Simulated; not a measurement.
TaSi3 at 7 levels of theory: results, times and hardware

TaSi3 has 4 atoms, and is taken here with a charge of −1 and with spin multiplicity 5, which need not be its ground state. A run at the RPA@PBE/def2-TZVPD level (172 basis functions) took 7.0 s, on 4 threads of an Arm Neoverse V2, building on an earlier run. Every run below took under five minutes.

Neighbour distances: Ta–Si 2.53 Å, Si–Si 2.33 to 2.38 Å. Single points, run with an electronic-structure code. Settings: def2-TZVPD (172 functions); unrestricted; no search from other starts; core potential; started from an earlier run. Each run used 4 threads of an Arm Neoverse V2.

Method        Energy (hartree)  Correlation energy (hartree)  Wall time  Notes
PBE-D4        −925.05168        –                             4.5 s
revPBE-D4     −925.35373        –                             5.0 s
r²SCAN-D4     −925.38801        –                             49 s
CAM-B3LYP-D4  −925.35360        –                             19 s
PBE0-D4       −925.06550        –                             15 s
r²SCANh-D4    −925.35853        –                             63 s
RPA@PBE       −924.04008        −1.02880                      7.0 s      15 frozen orbitals

No ratio to PBE-D4 is drawn for the higher levels, because of a start from an earlier run. The highest filled level lies above zero in at least one run, where the extra charge is then held only by the finite basis.

The RPA@PBE run was launched with:
    dft run in.yaml --threads 4 --pin off --events-out ev --progress --plain --max-ram 3916MiB

Each time is the wall time of a single run on a host shared with other jobs, which makes it rough. The times of the program are those of a development build of December 2026. Results belong to these settings; their convergence is not shown here.
